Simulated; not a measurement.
# What PBE and MP2 cost for Zr4Si4

Zr4Si4 has 8 atoms, and is taken here as neutral and with spin multiplicity 3, which need not be its ground state. A run at the MP2/def2-TZVP level (308 basis functions) needed 51 s, on 4 threads of an Arm Neoverse V1, building on an earlier run. Every run below took under ten minutes.

Neighbour distances: Zr–Zr 2.84 to 3.46 Å, Zr–Si 2.55 to 2.70 Å, Si–Si 2.34 to 2.43 Å. Single points, run with an electronic-structure code. Settings: def2-TZVP (308 functions); unrestricted; no search from other starts; core potential; started from an earlier run. Each run used 4 threads of an Arm Neoverse V1.

| Method | Energy (hartree) | Correlation energy (hartree) | Wall time | Notes |
| --- | --- | --- | --- | --- |
| PBE-D4 | −1345.74979 | – | 35 s |  |
| r²SCAN-D4 | −1346.20888 | – | 3.2 min |  |
| HF | −1341.68251 | – | 3.7 min |  |
| PBE0-D4 | −1345.69515 | – | 3.7 min |  |
| r²SCANh-D4 | −1346.12760 | – | 5.6 min |  |
| MP2 | −1343.51524 | −1.83270 | 51 s | 20 frozen orbitals |

No ratio to PBE-D4 is drawn for the higher levels, because of a start from an earlier run. ⟨S²⟩ of the unrestricted determinant reaches 4.34, against 2.00 for a pure spin state.

The MP2 run was launched with `dft run in.yaml --threads 4 --pin off --events-out ev --progress --plain --max-ram 6963MiB`.

Times are wall-clock times, each measured once on a host shared with other jobs, which makes it rough. The program was a development build of December 2026, and later builds may differ in speed. The results hold for the settings shown, and need not be converged.
